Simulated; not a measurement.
# Ga2N2F2 at 2 levels of theory: results, times and hardware

Ga2N2F2 (SMILES [F][Ga]([F])[N]=[N][Ga]) has 6 atoms, and is taken here as neutral and with spin multiplicity 1. A run at the r²SCAN-D4/def2-SVP level (120 basis functions) finished in 1.4 s, on 2 threads of an Intel Xeon 6975P-C (Granite Rapids).

Neighbour distances: Ga–F 1.81 to 1.85 Å, Ga–N 2.02 to 2.26 Å, N–N 1.16 Å. Single points, computed with an electronic-structure code. Each run used 2 threads of an Intel Xeon 6975P-C (Granite Rapids).

| Method | Basis | Energy (hartree) | HOMO–LUMO gap (eV) | Wall time | Notes |
| --- | --- | --- | --- | --- | --- |
| r²SCAN-D4 | def2-SVP (120 functions) | −4158.03649 | 0.85 | 1.4 s | no search from other starts |
| HF | STO-3G (56 functions) | −4105.13684 | – | 2.3 s |  |

No ratio is drawn from the two times, since the runs differ in settings.

The r²SCAN-D4/def2-SVP run was launched with `dft run input.yaml --threads 2 --pin off --max-ram 4350MiB --events-out events.jsonl --progress --plain --runs-dir runs`.

Each time is the wall time of a single run on a shared host, where other jobs can slow it. The times of the program are those of a development build of December 2026. Unless noted, its times include a search for a lower state from other starts. The results hold for the settings shown, and need not be converged.
